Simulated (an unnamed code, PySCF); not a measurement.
# How long does PBE0 take for C5H13N?

C5H13N (SMILES CC(C)N(C)C) has 19 atoms, and is taken here as neutral and with spin multiplicity 1. An NMR calculation at the PBE0/pcSseg-2 level (398 basis functions) finished in 2.2 min in PySCF, on 2 threads of an Intel Xeon at 2.5 GHz.

Neighbour distances: C–N 1.44 to 1.46 Å, C–C 1.52 to 1.53 Å, C–H 1.09 to 1.10 Å. NMR calculations, computed with PySCF 2.14.0 (with in-house routines). Settings: pcSseg-2 (398 functions); density fitting. Each one ran with 2 threads of an Intel Xeon at 2.5 GHz.

| Method | Mean C shielding (ppm) | Mean H shielding (ppm) | HOMO–LUMO gap (eV) | Wall time | Notes |
| --- | --- | --- | --- | --- | --- |
| KT3 | 147.7 | 29.88 | 4.50 | 2.7 min |  |
| B97-2 | 149.7 | 29.93 | 6.32 | 2.0 min |  |
| PBE0 | 150.4 | 29.83 | 6.53 | 2.2 min | also field gradients |
| ωB97X-D | 150.3 | 29.94 | 10.04 | 2.7 min |  |

With matching settings and hardware, ωB97X-D took about as long as KT3. No ratio to KT3 is drawn for PBE0, since the runs differ in settings.

Another geometry was used too. Neighbour distances: C–N 1.45 to 1.46 Å, C–C 1.53 to 1.54 Å, C–H 1.09 to 1.10 Å. Single point, run with the unnamed code. Settings: def2-SVP (149 functions); no search from other starts; r²SCAN-D4 on 4 threads of an Arm Neoverse V1. Result: energy −252.75000 hartree.

The r²SCAN-D4/def2-SVP run was launched with `dft run input.yaml --threads 4 --pin off --max-ram 7830MiB --events-out events.jsonl --progress --plain --runs-dir runs`.

Times are wall-clock times, each measured once on a shared host, where other jobs can slow it. The unnamed code was a development build of December 2026. Results belong to these settings; their convergence is not shown here.
